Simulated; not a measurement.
# What PBE and r²SCAN cost for ScAl

The system is a crystal of composition ScAl. A relaxation of cell and atoms at the r²SCAN level (2 atoms, 18×18×14 k mesh) took 74 s, on 1 thread of an Intel Xeon 6975P-C (Granite Rapids).

Starting cell: 2 atoms, space group P4/mmm, edges of 3.104, 3.104 and 4.069 Å, angles of 90°, 19.60 Å³ per atom. Relaxations of cell and atoms, run with an electronic-structure code. Settings: an 18×18×14 k mesh; no spin polarisation. Each one ran with 1 thread of an Intel Xeon 6975P-C (Granite Rapids).

| Method | Basis | Relaxed volume (Å³/atom) | Gap (eV) | Wall time |
| --- | --- | --- | --- | --- |
| PBE | PAW, 420 eV | 19.44 | none | 46 s |
| r²SCAN | PAW, 500 eV | 19.32 | none | 74 s |

No ratio is drawn from the two times, since the runs differ in settings.

The r²SCAN run was launched with `dft run input.yaml --threads 1 --pin off --max-ram 3072MiB --backend cpu --events-out ev --progress --plain --runs-dir out`.

Times are wall-clock times, each measured once on a shared host, where other jobs can slow it. The times of the program are those of a development build of December 2026. The results hold for the settings shown, and need not be converged.
